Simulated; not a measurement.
# The cost of calculations on AgH2OBr

AgH2OBr has 5 atoms, and is taken here with a charge of +1 and with spin multiplicity 2. A run at the MP2/def2-SVPD level (114 basis functions) finished in 43 s, on 1 thread of an Arm Neoverse V1. Every run below took under a minute.

Neighbour distances: Ag–Br 2.39 Å, Ag–O 2.23 Å, O–H 0.96 Å. Single points, run with an electronic-structure code. Settings: def2-SVPD (114 functions); unrestricted; core potential. Each run used 1 thread of an Arm Neoverse V1.

| Method | Energy (hartree) | Correlation energy (hartree) | Wall time | Notes |
| --- | --- | --- | --- | --- |
| PBE | −2796.46075 | – | 43 s |  |
| SVWN5 | −2792.56306 | – | 24 s |  |
| HF | −2793.94599 | – | 36 s |  |
| MP2 | −2794.71284 | −0.76685 | 43 s | 10 frozen orbitals |

No ratio to PBE is drawn for MP2, because of searches for a lower state.

The MP2 run was launched with `dft run run.yaml --threads 1 --pin off --max-ram 2610MiB --events-out events.jsonl --progress --plain --runs-dir runs`.

Each time is the wall time of a single run on a shared host, where other jobs can slow it. The times of the program are those of a development build of December 2026. Unless noted, its times include a search for a lower state from other starts. Results belong to these settings; their convergence is not shown here.
